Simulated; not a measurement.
# MgHf7O15 at 3 levels of theory: results, times and hardware

The system is a periodic cell of composition MgHf7O15. A relaxation of cell and atoms at the r²SCAN level (23 atoms, 2×4×4 k mesh) needed 3.4 min, on 8 threads of an Intel Xeon Platinum 8375C (Ice Lake). Every run below took under five minutes.

Starting cell: 23 atoms, space group P1, edges of 10.439, 5.005 and 5.033 Å, angles of 90°, 11.43 Å³ per atom. Relaxations of cell and atoms, run with an electronic-structure code. Settings: a 2×4×4 k mesh; no spin polarisation.

| Method | Basis | Relaxed volume (Å³/atom) | Gap (eV) | Wall time | Hardware |
| --- | --- | --- | --- | --- | --- |
| PBE | PAW (an earlier set), 420 eV | 11.94 | 3.61 | 67 s | 8 threads, Intel Xeon 6975P-C (Granite Rapids) |
| PBEsol | PAW (an earlier set), 420 eV | 11.55 | 3.49 | 81 s | 8 threads, Intel Xeon 6975P-C (Granite Rapids) |
| r²SCAN | PAW (an earlier set), 500 eV | 11.66 | 4.05 | 3.4 min | 8 threads, Intel Xeon Platinum 8375C (Ice Lake) |

No ratio to PBE is drawn for r²SCAN, since the runs differ in hardware and settings.

The r²SCAN run was launched with `dft run input.yaml --threads 8 --pin off --max-ram 24576MiB --backend cpu --events-out ev --progress --plain --runs-dir out`.

Times are wall-clock times, each measured once on a host shared with other jobs, which makes it rough. The program was a development build of December 2026, and later builds may differ in speed. Gaps are read on the k mesh, which can miss the band edges. Results belong to these settings; their convergence is not shown here.
